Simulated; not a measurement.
# C4H5F2NSi at 3 levels of theory: results, times and hardware

C4H5F2NSi (SMILES N#CC=CC[SiH](F)F) has 13 atoms, and is taken here as neutral and with spin multiplicity 1. A run at the CCSD(T)/def2-SVP level (141 basis functions) needed 30 s, on 4 threads of an Arm Neoverse V1.

Neighbour distances include: Si–F 1.63 Å, Si–C 1.88 Å, C–N 1.18 Å, C–C 1.36 to 1.49 Å. Single points, computed with an electronic-structure code. Each one ran with 4 threads of an Arm Neoverse V1.
- MP2 (def2-TZVPP, 329 functions; 12 frozen orbitals): 9.0 s; energy −698.38242 hartree, correlation energy −1.44130 hartree
- CCSD(T) (def2-SVP, 141 functions; 12 frozen orbitals): 30 s; energy −697.56115 hartree, correlation energy −1.22540 hartree

No ratio is drawn from the two times, since the runs differ in settings.

Another geometry was used too. Neighbour distances include: Si–F 1.60 Å, Si–C 1.90 Å, C–N 1.15 Å, C–C 1.34 to 1.48 Å. Single point, run with an electronic-structure code. Settings: def2-SVP (141 functions); no search from other starts. r²SCAN-D4 took 1.6 s on 4 threads of an Arm Neoverse V1. Result: energy −698.81883 hartree.

The CCSD(T)/def2-SVP run was launched with `dft run input.yaml --threads 4 --pin off --max-ram 7830MiB --events-out events.jsonl --progress --plain --runs-dir runs`.

Times are wall-clock times, each measured once on a host shared with other jobs, which makes it rough. The times of the program are those of a development build of December 2026. Unless noted, its times include a search for a lower state from other starts. The results hold for the settings shown, and need not be converged.
